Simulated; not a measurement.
# Si23HO47: results and run times by method

The system is a supercell of composition Si23HO47 with a charge of −1 per cell. A run at the HSE06 level (71 atoms, 1×1×1 shifted k mesh) needed 46 s, on one NVIDIA GB300 GPU and 8 threads of an Arm Neoverse V2.

Cell: 71 atoms, edges of 9.902, 9.902 and 10.886 Å, angles of 90°, 90° and 120°, 13.02 Å³ per atom. Single point with forces, populations and analysis of states, run with an electronic-structure code. Settings: plane waves to 420 eV with PAW; a 1×1×1 shifted k mesh; spin-polarised; symmetry off. HSE06 took 46 s on one NVIDIA GB300 GPU and 8 threads of an Arm Neoverse V2. Result: gap 1.55 eV, largest force 2.096 eV/Å.

The forces show that the atoms are well away from equilibrium.

Starting cell: 71 atoms, edges of 9.902, 9.902 and 10.886 Å, angles of 90°, 90° and 120°, 13.02 Å³ per atom. Its atoms' positions may differ from those above. Relaxation of the atoms, run with an electronic-structure code. Further output: populations. Settings: plane waves to 420 eV with PAW; a 1×1×1 shifted k mesh; no spin polarisation; symmetry off. PBEsol took 63 s on one NVIDIA H100 GPU and 2 threads of an AMD EPYC 7R13 (Zen 3). Result: gap 2.27 eV.

The HSE06 run was launched with `dft run in.yaml --threads 8 --pin off --max-ram 118750MiB --runs-dir r --events-out ev --progress --plain --backend cuda --devices 0,`.

Times are wall-clock times, each measured once on a shared host, where other jobs can slow it. Other jobs may have used the GPU too. The program was a development build of December 2026, and later builds may differ in speed. With spin, its times can include a search for a lower state. Gaps lie between the cell's highest filled and lowest empty level on the k mesh. The 1×1×1 mesh is coarse, and a denser one would cost more. Some runs may not have reached the lowest state. The results hold for the settings shown, and need not be converged.
